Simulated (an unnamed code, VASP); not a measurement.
MnGeSb at 2 levels of theory: results, times and hardware

The system is a crystal of composition MnGeSb. A relaxation of cell and atoms at the r²SCAN level (6 atoms, 6×6×4 k mesh) took 9.1 min in the unnamed code, on 1 thread of an Arm Neoverse V1.

Starting cell: 6 atoms, space group P4/nmm, edges of 3.575, 3.575 and 7.958 Å, angles of 90°, 16.95 Å³ per atom. Relaxation of cell and atoms, run with the unnamed code. Further output: populations. Settings: plane waves to 500 eV with PAW; a 6×6×4 k mesh; spin-polarised. r²SCAN took 9.1 min on 1 thread of an Arm Neoverse V1. Result: relaxed volume 18.85 Å³/atom, no gap, net moment 6.21 μB.

Another cell: 6 atoms, space group P4/nmm, edges of 3.677, 3.677 and 7.373 Å, angles of 90°, 16.61 Å³ per atom. Single point with forces, stress and populations, computed with VASP 6.6.1. Settings: plane waves to 500 eV with PAW (Ge_d, Mn_pv, Sb); a 6×6×4 k mesh; spin-polarised; PBEsol. Result: no gap, pressure −0.1 GPa, largest force 0.007 eV/Å, net moment 3.66 μB.

The r²SCAN run was launched with:
    dft run input.yaml --threads 1 --pin off --max-ram 2560MiB --backend cpu --events-out ev --progress --plain --runs-dir out

Each time is the wall time of a single run on a host shared with other jobs, which makes it rough. The times of the unnamed code are those of a development build of December 2026. With spin, its times can include a search for a lower state. Some runs may not have reached the lowest state. The results hold for the settings shown, and need not be converged.
